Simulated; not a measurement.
# W32AsSe63: results and run times by method

The system is a supercell of composition W32AsSe63 with a charge of −1 per cell. A run at the HSE06 level (96 atoms, 1×1×1 shifted k mesh) took 94 s, on one NVIDIA H100 GPU and 4 threads of an AMD EPYC 7R13 (Zen 3), building on an earlier run. Every run below took under five minutes.

Cell: 96 atoms, edges of 13.000, 13.000 and 12.826 Å, angles of 90°, 90° and 120°, 19.55 Å³ per atom. Single points with forces, run with an electronic-structure code. Settings: no spin polarisation. Hardware for each run: one NVIDIA H100 GPU and 4 threads of an AMD EPYC 7R13 (Zen 3).

| Method | Basis | k mesh | Gap (eV) | Largest force (eV/Å) | Wall time | Notes |
| --- | --- | --- | --- | --- | --- | --- |
| PBE | PAW (an earlier set), 420 eV | 2×2×2 shifted | 1.10 | 0.033 | 41 s | started from an earlier run; also populations and analysis of states |
| r²SCAN | PAW (an earlier set), 500 eV | 1×1×1 shifted | 1.31 | 0.482 | 16 s |  |
| HSE06 | PAW (an earlier set), 420 eV | 1×1×1 shifted | 1.66 | 0.565 | 94 s | started from an earlier run; also populations and analysis of states |

No ratio to PBE is drawn for r²SCAN or HSE06, since the runs differ in settings.

Each time is the wall time of a single run on a shared host, where other jobs can slow it. Other jobs may have used the GPU too. The times of the program are those of a development build of December 2026. Gaps lie between the cell's highest filled and lowest empty level on the k mesh. Results belong to these settings; their convergence is not shown here.
